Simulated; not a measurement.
# CH3BeO at 3 levels of theory: results, times and hardware

CH3BeO (SMILES [Be][O]C) has 6 atoms, and is taken here as neutral and with spin multiplicity 2. A run at the CCSD(T)/def2-TZVP level (99 basis functions) needed 37 s, on 1 thread of an Intel Xeon at 2.5 GHz (Skylake/Cascade Lake). Every run below took under a minute.

Neighbour distances: C–O 1.37 Å, Be–O 1.40 Å, C–H 1.10 Å. Single points, run with an electronic-structure code. Settings: unrestricted. Each one ran with 1 thread of an Intel Xeon at 2.5 GHz (Skylake/Cascade Lake).

| Method | Basis | Energy (hartree) | Correlation energy (hartree) | Dipole (D) | Wall time | Notes |
| --- | --- | --- | --- | --- | --- | --- |
| PBE0 | def2-TZVPD (126 functions) | −129.75884 | – | 1.07 | 8.7 s | also forces |
| CCSD(T) | def2-TZVP (99 functions) | −129.66064 | −0.49254 | – | 37 s | 2 frozen orbitals |

No ratio is drawn from the two times, since the runs differ in settings.

Another geometry was used too. Neighbour distances: C–O 1.37 Å, Be–O 1.39 Å, C–H 1.10 Å. Single point, run with an electronic-structure code. Settings: def2-SVP (52 functions); unrestricted; no search from other starts. r²SCAN-D4 took 4.8 s on 1 thread of an Intel Xeon at 2.5 GHz (Skylake/Cascade Lake). Result: energy −129.68730 hartree.

A busy host probably lengthened the run of r²SCAN-D4.

The CCSD(T)/def2-TZVP run was launched with `dft run input.yaml --threads 1 --pin off --max-ram 2610MiB --events-out events.jsonl --progress --plain --runs-dir runs`.

Each time is the wall time of a single run on a shared host, where other jobs can slow it. The times of the program are those of a development build of December 2026. Unless noted, its times include a search for a lower state from other starts. Results belong to these settings; their convergence is not shown here.
